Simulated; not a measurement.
# CH4SeZn: results and run times by method

CH4SeZn has 7 atoms, and is taken here as neutral and with spin multiplicity 1. A run at the CCSD(T)/def2-TZVPP level (199 basis functions) needed 2.6 s, on one NVIDIA H100 GPU and 4 threads of an AMD EPYC 7R13 (Zen 3). Every run below took under ten seconds.

Neighbour distances: Zn–Se 2.30 Å, Zn–C 1.94 Å, Se–H 1.47 Å, C–H 1.09 Å. The geometry need not be a minimum. Single points, computed with an electronic-structure code.

| Method | Basis | Energy (hartree) | Correlation energy (hartree) | HOMO–LUMO gap (eV) | Wall time | Hardware | Notes |
| --- | --- | --- | --- | --- | --- | --- | --- |
| BLYP-D4 | def2-TZVPP (199 functions) | −4221.61861 | – | – | 1.1 s | 4 threads, AMD EPYC 7R13 (Zen 3) |  |
| PBE-D4 | def2-TZVPP (199 functions) | −4220.83093 | – | – | 1.1 s | 4 threads, AMD EPYC 7R13 (Zen 3) |  |
| B97M-V | def2-TZVPP (199 functions) | −4220.71888 | – | – | 4.5 s | 4 threads, AMD EPYC 7R13 (Zen 3) |  |
| r²SCAN-D4 | def2-TZVPP (199 functions) | −4221.46485 | – | – | 2.3 s | 4 threads, AMD EPYC 7R13 (Zen 3) |  |
| B3LYP-D4 | def2-TZVPP (199 functions) | −4221.61380 | – | – | 1.7 s | 4 threads, AMD EPYC 7R13 (Zen 3) |  |
| PBE0-D4 | def2-TZVPP (199 functions) | −4220.93415 | – | 6.38 | 1.8 s | 4 threads, AMD EPYC 7R13 (Zen 3) |  |
| ωB97M-V | def2-TZVPP (199 functions) | −4221.25167 | – | – | 4.5 s | 4 threads, AMD EPYC 7R13 (Zen 3) |  |
| B2PLYP | def2-TZVPP (199 functions) | −4220.81488 | – | – | 3.0 s | 4 threads, AMD EPYC 7R13 (Zen 3) | 19 frozen orbitals |
| MP2 | def2-QZVPP (366 functions) | −4219.30207 | −1.31831 | – | 3.2 s | 1 × NVIDIA H100 + 4 threads, AMD EPYC 7R13 (Zen 3) | 19 frozen orbitals |
| RPA@PBE | def2-TZVPP (199 functions) | −4219.19821 | −1.37004 | – | 2.6 s | 4 threads, AMD EPYC 7R13 (Zen 3) | 19 frozen orbitals |
| CCSD(T) | def2-TZVPP (199 functions) | −4218.86515 | −0.97234 | – | 2.6 s | 1 × NVIDIA H100 + 4 threads, AMD EPYC 7R13 (Zen 3) | 19 frozen orbitals |

At the same numerical settings on the same kind of machine, ωB97M-V/def2-TZVPP took about 4.1 times as long as PBE-D4/def2-TZVPP, B2PLYP/def2-TZVPP about 2.7 times and RPA@PBE/def2-TZVPP about 2.4 times. No ratio to PBE-D4/def2-TZVPP is drawn for MP2/def2-QZVPP or CCSD(T)/def2-TZVPP, since the runs differ in hardware or settings.

Neighbour distances at the start: Zn–Se 2.30 Å, Zn–C 1.94 Å, Se–H 1.47 Å, C–H 1.09 Å. Geometry optimisation, run with an electronic-structure code. Settings: def2-TZVP (151 functions). PBE0-D4 took 9.0 s on one NVIDIA H100 GPU and 4 threads of an AMD EPYC 7R13 (Zen 3). Result: energy −4220.93216 hartree, dipole 1.67 D.

The CCSD(T)/def2-TZVPP run was launched with `dft run in.yaml --threads 4 --pin off --events-out ev --progress --plain --max-ram 41984MiB --backend cuda --devices 0, --max-vram 37GiB`.

Times are wall-clock times, each measured once on a host shared with other jobs, which makes it rough. Other jobs may have used the GPU too. The times of the program are those of a development build of December 2026. Unless noted, its times include a search for a lower state from other starts. Results belong to these settings; their convergence is not shown here.
